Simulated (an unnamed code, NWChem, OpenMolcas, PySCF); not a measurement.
SnSiH5O at 11 levels of theory: results, times and hardware

SnSiH5O has 8 atoms, and is taken here with a charge of −1 and with spin multiplicity 1. A run at the CCSD(T)/def2-SVPD level (119 basis functions) took 19 min in OpenMolcas, on 1 thread of an AMD EPYC 7R43 (Zen 3).

Neighbour distances: Sn–O 1.97 Å, Si–O 1.63 Å, Sn–H 1.72 to 1.73 Å, Si–H 1.49 Å. Single points, run with OpenMolcas 26.06. Settings: def2-SVPD (119 functions); core potential. Hardware for each run: 1 thread of an AMD EPYC 7R43 (Zen 3).

Method   Energy (hartree)  Correlation energy (hartree)  HOMO–LUMO gap (eV)  Wall time  Notes
PBE      −581.67492        –                             1.98                88 s
revPBE   −581.87621        –                             2.04                80 s
M06-L    −582.06765        –                             2.65                1.9 min
r²SCAN   −581.93671        –                             2.51                1.8 min
HF       −579.94192        –                             7.01                32 s
B3LYP    −582.02573        –                             3.18                83 s
M06-2X   −581.80017        –                             4.74                1.7 min
PBE0     −581.71815        –                             3.52                79 s
B2PLYP   −581.45570        –                             –                   84 s       10 frozen orbitals
MP2      −580.37987        −0.43795                      –                   34 s       10 frozen orbitals
CCSD(T)  −580.43760        −0.49568                      –                   19 min     10 frozen orbitals; Cholesky decomposition

With matching settings and hardware, PBE0 took about 0.89 times as long as PBE, B2PLYP about as long and MP2 about 0.38 times. A ratio under one can come from fewer iterations or a quieter host. No ratio to PBE is drawn for CCSD(T), since the runs differ in settings. The highest filled level lies above zero in at least one run, where the extra charge is then held only by the finite basis.

The geometry is the same as above. Single points, run with PySCF 2.14.0. Settings: def2-SVPD (119 functions); core potential. Each one ran with 1 thread of an Intel Xeon at 2.7 GHz.

Method   Energy (hartree)  Correlation energy (hartree)  HOMO–LUMO gap (eV)  Notes
PBE      −581.67492        –                             1.98
r²SCAN   −581.93677        –                             2.51
B3LYP    −582.02573        –                             3.18
CCSD(T)  −580.43760        −0.49568                      –                   10 frozen orbitals

The highest filled level lies above zero in at least one run, where the extra charge is then held only by the finite basis.

The geometry is the same as above. Single points, computed with the unnamed code. Settings: def2-SVPD (119 functions); core potential. Hardware for each run: 1 thread of an Arm Neoverse V1.

Method   Energy (hartree)  Correlation energy (hartree)  HOMO–LUMO gap (eV)  Notes
PBE      −581.67492        –                             1.98
r²SCAN   −581.93677        –                             2.51
HF       −579.94192        –                             7.01
PBE0     −581.71816        –                             3.52
MP2      −580.37987        −0.43795                      –                   10 frozen orbitals
CCSD(T)  −580.43760        −0.49568                      –                   10 frozen orbitals

The highest filled level lies above zero in at least one run, where the extra charge is then held only by the finite basis. MP2 gives 88 % of the correlation energy of CCSD(T).

The geometry is the same as above. Single points, run with NWChem 7.3.0. Settings: def2-SVPD (119 functions); core potential. Hardware for each run: 1 thread of an Intel Xeon 6975P-C (Granite Rapids).

Method  Energy (hartree)  Correlation energy (hartree)  HOMO–LUMO gap (eV)  Notes
PBE     −581.67492        –                             –
HF      −579.94192        –                             7.01
PBE0    −581.71815        –                             3.52
MP2     −580.37987        −0.43795                      –                   10 frozen orbitals

The highest filled level lies above zero in at least one run, where the extra charge is then held only by the finite basis.

The CCSD(T) (OpenMolcas) run was launched with:
    pymolcas job.inp > job.log

Each time is the wall time of a single run on a shared host, where other jobs can slow it. Results belong to these settings; their convergence is not shown here.
